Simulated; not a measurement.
# How long does CCSD(T) take for CH6AlBrSi?

CH6AlBrSi (SMILES [SiH3][CH2][AlH][Br]) has 10 atoms, and is taken here as neutral and with spin multiplicity 1. A run at the CCSD(T)/def2-TZVPP level (247 basis functions) needed 2.7 min, on 4 threads of an Arm Neoverse V1. Every run below took under five minutes.

Neighbour distances include: Al–Br 2.26 Å, Si–C 1.87 Å, Al–C 1.94 Å, Si–H 1.49 Å. Single points, run with an electronic-structure code. Each one ran with 4 threads of an Arm Neoverse V1.

| Method | Basis | Energy (hartree) | Correlation energy (hartree) | HOMO–LUMO gap (eV) | Dipole (D) | Wall time | Notes |
| --- | --- | --- | --- | --- | --- | --- | --- |
| PBE-D4 | def2-TZVPP (247 functions) | −3147.15796 | – | 4.66 | 1.75 | 2.8 s | also forces |
| r²SCAN-D4 | def2-TZVPP (247 functions) | −3147.80167 | – | 5.26 | 1.83 | 6.0 s | also forces |
| B3LYP-D4 | def2-TZVPP (247 functions) | −3147.98722 | – | 6.22 | 1.83 | 6.0 s | also forces |
| PBE0-D4 | def2-TZVPP (247 functions) | −3147.31306 | – | 6.64 | – | 3.6 s |  |
| ωB97X-V | def2-TZVPP (247 functions) | −3147.56410 | – | 10.85 | – | 9.5 s |  |
| B2PLYP | def2-TZVPP (247 functions) | −3147.23168 | – | – | – | 6.5 s | 20 frozen orbitals |
| MP2 | def2-QZVPP (466 functions) | −3145.80924 | −1.00057 | – | – | 24 s | 20 frozen orbitals |
| CCSD(T) | def2-TZVPP (247 functions) | −3145.47003 | −0.72869 | – | – | 2.7 min | 20 frozen orbitals |

On like hardware and at like settings, r²SCAN-D4/def2-TZVPP took about 2.2 times as long as PBE-D4/def2-TZVPP, and B3LYP-D4/def2-TZVPP about 2.2 times. No ratio to PBE-D4/def2-TZVPP is drawn for the other higher levels, since the runs differ in settings.

The CCSD(T)/def2-TZVPP run was launched with `dft run in.yaml --threads 4 --pin off --events-out ev --progress --plain --max-ram 10444MiB`.

Each time is the wall time of a single run on a shared host, where other jobs can slow it. The times of the program are those of a development build of December 2026. Unless noted, its times include a search for a lower state from other starts. Results belong to these settings; their convergence is not shown here.
